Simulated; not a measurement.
# The cost of calculations on CH4FGeNS

CH4FGeNS (SMILES N[C]1(F)[S][GeH2]1) has 9 atoms, and is taken here as neutral and with spin multiplicity 1. A run at the CCSD(T)/def2-TZVPP level (239 basis functions) finished in 3.5 min, on 4 threads of an Arm Neoverse V1.

Neighbour distances include: Ge–S 2.22 Å, Ge–C 1.97 Å, C–S 1.82 Å, C–F 1.37 Å. Single points, run with an electronic-structure code. Each run used 4 threads of an Arm Neoverse V1.

| Method | Basis | Energy (hartree) | Correlation energy (hartree) | HOMO–LUMO gap (eV) | Dipole (D) | Wall time | Notes |
| --- | --- | --- | --- | --- | --- | --- | --- |
| LDA | def2-TZVPP (239 functions) | −2664.41738 | – | 3.91 | – | 1.4 s |  |
| BLYP-D4 | def2-TZVPP (239 functions) | −2670.40376 | – | 3.94 | – | 2.4 s |  |
| B97M-V | def2-TZVPP (239 functions) | −2669.84416 | – | 4.45 | – | 10 s |  |
| r²SCAN-D4 | def2-TZVPP (239 functions) | −2670.25107 | – | 4.39 | 3.25 | 6.0 s | also forces |
| CAM-B3LYP-D4 | def2-TZVPP (239 functions) | −2670.44108 | – | 8.15 | – | 4.3 s |  |
| HSE06-D4 | def2-TZVPP (239 functions) | −2669.76422 | – | 5.15 | – | 4.2 s |  |
| PBE0-D4 | def2-TZVPP (239 functions) | −2669.78016 | – | 5.91 | – | 3.7 s |  |
| B2PLYP | def2-TZVPP (239 functions) | −2669.74683 | – | – | – | 6.5 s | 17 frozen orbitals |
| MP2 | ANO-RCC-VTZP (223 functions) | −2691.33680 | −1.33410 | – | – | 6.5 s | 17 frozen orbitals; density fitting; also forces |
| RPA@PBE | def2-TZVPP (239 functions) | −2668.60774 | −1.64989 | – | – | 5.5 s | 17 frozen orbitals |
| CCSD(T) | def2-TZVPP (239 functions) | −2668.16286 | −1.12550 | – | – | 3.5 min | 17 frozen orbitals |

At the same numerical settings on the same kind of machine, B2PLYP/def2-TZVPP took about 4.5 times as long as LDA/def2-TZVPP, RPA@PBE/def2-TZVPP about 3.8 times and CCSD(T)/def2-TZVPP about 140 times. No ratio to LDA/def2-TZVPP is drawn for r²SCAN-D4/def2-TZVPP or MP2/ANO-RCC-VTZP, since the runs differ in settings.

The CCSD(T)/def2-TZVPP run was launched with `dft run in.yaml --threads 4 --pin off --events-out ev --progress --plain --max-ram 10444MiB`.

Times are wall-clock times, each measured once on a shared host, where other jobs can slow it. The times of the program are those of a development build of December 2026. Unless noted, its times include a search for a lower state from other starts. The results hold for the settings shown, and need not be converged.
